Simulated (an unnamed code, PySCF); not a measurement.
C3H5NO: results and run times by method

C3H5NO (SMILES N#CCCO) has 10 atoms, and is taken here as neutral and with spin multiplicity 1. A run at the MP2/def2-SVP level (95 basis functions) needed 35 s in PySCF, on 1 thread of an Intel Xeon at 2.5 GHz (Skylake/Cascade Lake).

Neighbour distances include: C–O 1.40 Å, C–N 1.15 Å, C–C 1.45 to 1.53 Å, O–H 0.96 Å. Single points with forces, run with PySCF 2.14.0. Each one ran with 1 thread of an Intel Xeon at 2.5 GHz (Skylake/Cascade Lake).

Method  Basis                    Energy (hartree)  Correlation energy (hartree)  HOMO–LUMO gap (eV)  Dipole (D)  Wall time  Notes
HF      def2-SVP (95 functions)  −245.62280        –                             16.40               3.49        18 s
B3LYP   6-31G* (85 functions)    −247.27059        –                             8.83                3.45        65 s       Cartesian functions
PBE0    def2-SVP (95 functions)  −246.80562        –                             9.26                3.45        67 s
MP2     def2-SVP (95 functions)  −246.36532        −0.74251                      –                   –           35 s       5 frozen orbitals

At the same numerical settings on the same kind of machine, MP2/def2-SVP took about 0.52 times as long as PBE0/def2-SVP. A ratio under one can come from fewer iterations or a quieter host.

Another geometry was used too. Neighbour distances include: C–O 1.40 Å, C–N 1.14 Å, C–C 1.44 to 1.54 Å, O–H 0.96 Å. Single point, run with the unnamed code. Settings: def2-SVP (95 functions); no search from other starts; r²SCAN-D4. Result: energy −246.94481 hartree.

The MP2/def2-SVP run was launched with:
    OMP_NUM_THREADS=1 python job.py

Each time is the wall time of a single run on a shared host, where other jobs can slow it. The unnamed code was a development build of December 2026. The results hold for the settings shown, and need not be converged.
